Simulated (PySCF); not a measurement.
# What BLYP and PBE0 cost for C5H5F3O2

C5H5F3O2 (SMILES COC(=O)C=CC(F)(F)F) has 15 atoms, and is taken here as neutral and with spin multiplicity 1. An NMR calculation at the PBE0/pcSseg-1 level (195 basis functions) took 72 s in PySCF, on 1 thread of an Arm Neoverse N1. Every run below took under five minutes.

Neighbour distances: C–F 1.34 Å, C–O 1.20 to 1.42 Å, C–C 1.33 to 1.50 Å, C–H 1.08 to 1.09 Å. NMR calculations with field gradients, run with PySCF 2.14.0 (with in-house routines). Settings: density fitting. Each run used 1 thread of an Arm Neoverse N1.
- BLYP (STO-3G, 55 functions; also a triplet excitation): 20 s; mean C shielding 138.8 ppm, mean H shielding 28.79 ppm, HOMO–LUMO gap 3.23 eV
- PBE0 (pcSseg-1, 195 functions; also fields on a grid): 72 s; mean C shielding 59.5 ppm, mean H shielding 26.55 ppm, HOMO–LUMO gap 6.50 eV

No cost ratio is given, since the runs differ in settings.

Each time is the wall time of a single run on a host shared with other jobs, which makes it rough. The results hold for the settings shown, and need not be converged.
